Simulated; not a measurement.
# C2HBSe: results and run times by method

C2HBSe (SMILES B=C=C=[Se]) has 5 atoms, and is taken here as neutral and with spin multiplicity 1. A run at the CCSD(T)/def2-TZVPP level (155 basis functions) needed 45 s, on 1 thread of an Intel Xeon at 2.5 GHz (Skylake/Cascade Lake). Every run below took under a minute.

Neighbour distances: C–Se 1.72 Å, C–C 1.29 Å, B–C 1.37 Å, B–H 1.19 Å. Single points, run with an electronic-structure code. Each run used 1 thread of an Intel Xeon at 2.5 GHz (Skylake/Cascade Lake).
- PBE0 (def2-TZVPD, 177 functions; also forces): 16 s; energy −2502.74695 hartree, HOMO–LUMO gap 4.38 eV, dipole 1.69 D
- CCSD(T) (def2-TZVPP, 155 functions; 12 frozen orbitals): 45 s; energy −2501.48688 hartree, correlation energy −0.70536 hartree

No cost ratio is given, since the runs differ in settings.

Another geometry was used too. Neighbour distances: C–Se 1.69 Å, C–C 1.27 Å, B–C 1.37 Å, B–H 1.14 Å. Single point, run with an electronic-structure code. Settings: def2-SVP (79 functions); no search from other starts. r²SCAN-D4 took 3.9 s on 1 thread of an Intel Xeon at 2.5 GHz (Skylake/Cascade Lake). Result: energy −2502.69717 hartree.

The CCSD(T)/def2-TZVPP run was launched with `dft run input.yaml --threads 1 --pin off --max-ram 2610MiB --events-out events.jsonl --progress --plain --runs-dir runs`.

Each time is the wall time of a single run on a shared host, where other jobs can slow it. The program was a development build of December 2026, and later builds may differ in speed. Unless noted, its times include a search for a lower state from other starts. The results hold for the settings shown, and need not be converged.
